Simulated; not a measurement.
# How long does CCSD(T) take for SeO2F2?

SeO2F2 has 5 atoms, and is taken here as neutral and with spin multiplicity 1. A run at the CCSD(T)/def2-TZVPP level (172 basis functions) finished in 44 s, on 4 threads of an AMD EPYC 7B13 (Zen 3), building on an earlier run. Every run below took under a minute.

Neighbour distances: Se–F 1.73 Å, Se–O 1.58 Å. Single points, run with an electronic-structure code. Settings: no search from other starts. Each one ran with 4 threads of an AMD EPYC 7B13 (Zen 3).

| Method | Basis | Energy (hartree) | Correlation energy (hartree) | HOMO–LUMO gap (eV) | Wall time | Notes |
| --- | --- | --- | --- | --- | --- | --- |
| LDA | def2-TZVP (172 functions) | −2746.03456 | – | 4.43 | 0.60 s | started from an earlier run |
| PBE-D4 | def2-TZVP (172 functions) | −2751.07801 | – | 4.57 | 0.95 s | started from an earlier run |
| B97M-V | def2-TZVP (172 functions) | −2751.20269 | – | 5.53 | 2.8 s | started from an earlier run |
| r²SCAN-D4 | def2-TZVP (172 functions) | −2751.59637 | – | 5.21 | 1.9 s | started from an earlier run |
| HF | STO-3G (38 functions) | −2716.87677 | – | 16.10 | 0.15 s |  |
| B3LYP-D4 | def2-TZVP (172 functions) | −2751.77841 | – | 6.79 | 1.4 s | started from an earlier run |
| PBE0-D4 | def2-TZVP (172 functions) | −2751.11884 | – | 7.47 | 1.4 s | started from an earlier run |
| r²SCAN0-D4 | def2-TZVP (172 functions) | −2751.51501 | – | 7.91 | 2.2 s | started from an earlier run |
| MP2 | def2-TZVP (172 functions) | −2749.73673 | −1.27930 | – | 1.8 s | 13 frozen orbitals; started from an earlier run |
| RPA@PBE | def2-TZVP (172 functions) | −2750.23479 | −1.87780 | – | 2.2 s | 13 frozen orbitals; started from an earlier run |
| CCSD(T) | def2-TZVPP (172 functions) | −2749.76654 | −1.30911 | – | 44 s | 13 frozen orbitals; started from an earlier run |

No ratio to PBE-D4/def2-TZVP is drawn for the higher levels, because of different settings or a start from an earlier run.

The CCSD(T)/def2-TZVPP run was launched with `dft run in.yaml --threads 4 --pin off --events-out ev --progress --plain --max-ram 3916MiB`.

Each time is the wall time of a single run on a host shared with other jobs, which makes it rough. The program was a development build of December 2026, and later builds may differ in speed. The results hold for the settings shown, and need not be converged.
